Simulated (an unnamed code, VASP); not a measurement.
# Cs8Sn8SiI23: results and run times by method

The system is a supercell of composition Cs8Sn8SiI23 with a charge of −2 per cell. A run at the HSE06 level (40 atoms, 1×1×1 shifted k mesh) took 56 s in the unnamed code, on one NVIDIA GB200 GPU and 8 threads of an Arm Neoverse V2.

Cell: 40 atoms, edges of 12.314 Å, angles of 90°, 46.69 Å³ per atom. Single points with forces, populations and analysis of states, run with the unnamed code. Settings: a 1×1×1 shifted k mesh; spin-polarised; symmetry off. Hardware for each run: one NVIDIA GB200 GPU and 8 threads of an Arm Neoverse V2.
- r²SCAN (plane waves to 500 eV with PAW): 8.6 s; gap 0.61 eV, largest force 0.194 eV/Å, net moment 1.00 μB
- HSE06 (plane waves to 420 eV with PAW): 56 s; largest force 0.120 eV/Å

No ratio is drawn from the two times, since the runs differ in settings. At one k point in this cell, the results of HSE06 may be off.

The cell is the same as above. Single point with forces, stress and populations, run with VASP 6.6.1. Settings: plane waves to 400 eV with PAW (Cs_sv, I, Si, Sn_d); a 1×1×1 shifted k mesh; spin-polarised; symmetry off; PBEsol with 1 MPI rank on an Intel Xeon. Result: largest force 0.026 eV/Å, net moment 1.00 μB.

The HSE06 run was launched with `dft run in.yaml --threads 8 --pin off --max-ram 118750MiB --runs-dir r --events-out ev --progress --plain --backend cuda --devices 0, --max-vram 170GiB`.

Each time is the wall time of a single run on a host shared with other jobs, which makes it rough. Other jobs may have used the GPU too. The unnamed code was a development build of December 2026, and later builds may differ in speed. With spin, its times can include a search for a lower state. Gaps lie between the cell's highest filled and lowest empty level on the k mesh. Results belong to these settings; their convergence is not shown here.
